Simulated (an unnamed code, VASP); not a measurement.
How long does r²SCAN take for HgGeCl6?

The system is a crystal of composition HgGeCl6. A relaxation of cell and atoms at the r²SCAN+rVV10 level (8 atoms, 4×4×4 k mesh) took 68 s in the unnamed code, on 4 threads of an Arm Neoverse V1.

Starting cell: 8 atoms, space group R-3m, edges of 7.136 Å, angles of 111°, 32.78 Å³ per atom. Relaxation of cell and atoms, computed with the unnamed code. Settings: plane waves to 500 eV with PAW; a 4×4×4 k mesh; no spin polarisation. r²SCAN+rVV10 took 68 s on 4 threads of an Arm Neoverse V1. Result: relaxed volume 29.55 Å³/atom, gap 2.24 eV.

The cell is the same as at the start above. Single point with forces and stress, computed with VASP 6.6.1. Settings: plane waves to 500 eV with PAW (Cl, Ge_d, Hg); a 4×4×4 k mesh; no spin polarisation; PBEsol. Result: gap 1.95 eV, pressure 0.0 GPa, largest force 0.030 eV/Å.

The r²SCAN+rVV10 run was launched with:
    dft run input.yaml --threads 4 --pin off --max-ram 4608MiB --backend cpu --events-out ev --progress --plain --runs-dir out

Each time is the wall time of a single run on a host shared with other jobs, which makes it rough. The unnamed code was a development build of December 2026, and later builds may differ in speed. Gaps are read on the k mesh, which can miss the band edges. Results belong to these settings; their convergence is not shown here.
